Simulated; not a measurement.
# The cost of calculations on CH2BrClSi

CH2BrClSi (SMILES C=[Si](Cl)Br) has 6 atoms, and is taken here as neutral and with spin multiplicity 3, which need not be its ground state. A run at the PBE0/def2-TZVPD level (201 basis functions) finished in 13 s, on 2 threads of an Intel Xeon 6975P-C (Granite Rapids). Every run below took under a minute.

Neighbour distances: Si–Br 2.19 Å, Si–Cl 2.04 Å, Si–C 1.69 Å, C–H 1.09 Å. Single point, run with an electronic-structure code. Settings: def2-TZVPD (201 functions); unrestricted. PBE0 took 13 s on 2 threads of an Intel Xeon 6975P-C (Granite Rapids). Result: energy −3362.51112 hartree.

Another geometry was used too. Neighbour distances: Si–Br 2.22 Å, Si–Cl 2.00 Å, Si–C 1.75 Å, C–H 1.07 Å. Single point, run with an electronic-structure code. Settings: def2-SVP (92 functions); unrestricted; no search from other starts. r²SCAN-D4 took 1.5 s on 2 threads of an Intel Xeon 6975P-C (Granite Rapids). Result: energy −3362.43207 hartree.

The PBE0/def2-TZVPD run was launched with `dft run input.yaml --threads 2 --pin off --max-ram 4350MiB --events-out events.jsonl --progress --plain --runs-dir runs`.

Each time is the wall time of a single run on a shared host, where other jobs can slow it. The program was a development build of December 2026, and later builds may differ in speed. Unless noted, its times include a search for a lower state from other starts. Results belong to these settings; their convergence is not shown here.
